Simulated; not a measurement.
# The cost of calculations on SnN2H4Cl2

SnN2H4Cl2 (SMILES [NH2][Sn]([NH2])([Cl])[Cl]) has 9 atoms, and is taken here as neutral and with spin multiplicity 3, which need not be its ground state. A run at the PBE0/def2-TZVPD level (258 basis functions) finished in 2.2 min, on 2 threads of an Arm Neoverse V1.

Neighbour distances: Sn–Cl 2.35 Å, Sn–N 2.01 Å, N–H 1.02 Å. Single point, run with an electronic-structure code. Settings: def2-TZVPD (258 functions); unrestricted; core potential. PBE0 took 2.2 min on 2 threads of an Arm Neoverse V1. Result: energy −1246.21644 hartree.

Another geometry was used too. Neighbour distances: Sn–Cl 2.29 to 2.31 Å, Sn–N 2.04 to 2.06 Å, N–H 1.01 Å. Single point, run with an electronic-structure code. Settings: def2-SVP (110 functions); unrestricted; no search from other starts; core potential. r²SCAN-D4 took 7.5 s on 2 threads of an Arm Neoverse V1. Result: energy −1246.13529 hartree.

The PBE0/def2-TZVPD run was launched with `dft run input.yaml --threads 2 --pin off --max-ram 5220MiB --events-out events.jsonl --progress --plain --runs-dir runs`.

Times are wall-clock times, each measured once on a host shared with other jobs, which makes it rough. The program was a development build of December 2026, and later builds may differ in speed. Unless noted, its times include a search for a lower state from other starts. Results belong to these settings; their convergence is not shown here.
